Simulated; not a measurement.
# How long does r²SCAN take for SrZn2S3?

The system is a crystal of composition SrZn2S3. A relaxation of cell and atoms at the r²SCAN+rVV10 level (6 atoms, 12×12×4 k mesh) finished in 1.9 min, on 2 threads of an Arm Neoverse V1. Every run below took under five minutes.

Starting cell: 6 atoms, space group P-3m1, edges of 3.778, 3.778 and 9.205 Å, angles of 90°, 90° and 120°, 18.96 Å³ per atom. Relaxation of cell and atoms, run with an electronic-structure code. Further output: fields on a grid. Settings: plane waves to 500 eV with PAW; a 12×12×4 k mesh; no spin polarisation. r²SCAN+rVV10 took 1.9 min on 2 threads of an Arm Neoverse V1. Result: relaxed volume 19.31 Å³/atom, gap 1.70 eV.

Starting cell: 6 atoms, space group P1, edges of 3.807, 3.774 and 9.342 Å, angles of 89.5°, 91.1° and 120.8°, 19.20 Å³ per atom. Relaxation of cell and atoms, run with an electronic-structure code. Settings: plane waves to 420 eV with PAW; a 6×6×2 k mesh; no spin polarisation. PBEsol took 2.9 min on 2 threads of an Arm Neoverse V1. Result: relaxed volume 20.38 Å³/atom, gap 1.66 eV.

The r²SCAN+rVV10 run was launched with `dft run input.yaml --threads 2 --pin off --max-ram 2211MiB --backend cpu --events-out ev --progress --plain --runs-dir out`.

Each time is the wall time of a single run on a shared host, where other jobs can slow it. The program was a development build of December 2026, and later builds may differ in speed. Gaps are read on the k mesh, which can miss the band edges. Results belong to these settings; their convergence is not shown here.
